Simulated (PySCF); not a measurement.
# The cost of calculations on C4H7N3Si

C4H7N3Si (SMILES C=Cc1n[nH]nc1[SiH3]) has 15 atoms, and is taken here as neutral and with spin multiplicity 1. An NMR calculation at the PBE0/pcSseg-1 level (178 basis functions) needed 35 s in PySCF, on 1 thread of an Arm Neoverse N1.

Neighbour distances include: Si–C 1.87 Å, N–N 1.31 Å, C–N 1.33 to 1.34 Å, C–C 1.34 to 1.46 Å. NMR calculations, run with PySCF 2.14.0 (with in-house routines). Settings: pcSseg-1 (178 functions); density fitting. Hardware for each run: 1 thread of an Arm Neoverse N1.

| Method | Mean C shielding (ppm) | Mean H shielding (ppm) | HOMO–LUMO gap (eV) | Wall time | Notes |
| --- | --- | --- | --- | --- | --- |
| B97-2 | 48.3 | 25.23 | 5.70 | 33 s |  |
| PBE0 | 45.8 | 24.90 | 5.98 | 35 s | continuum solvent, tetrahydrofuran |

No ratio is drawn from the two times, since the runs differ in settings.

Times are wall-clock times, each measured once on a shared host, where other jobs can slow it. The results hold for the settings shown, and need not be converged.
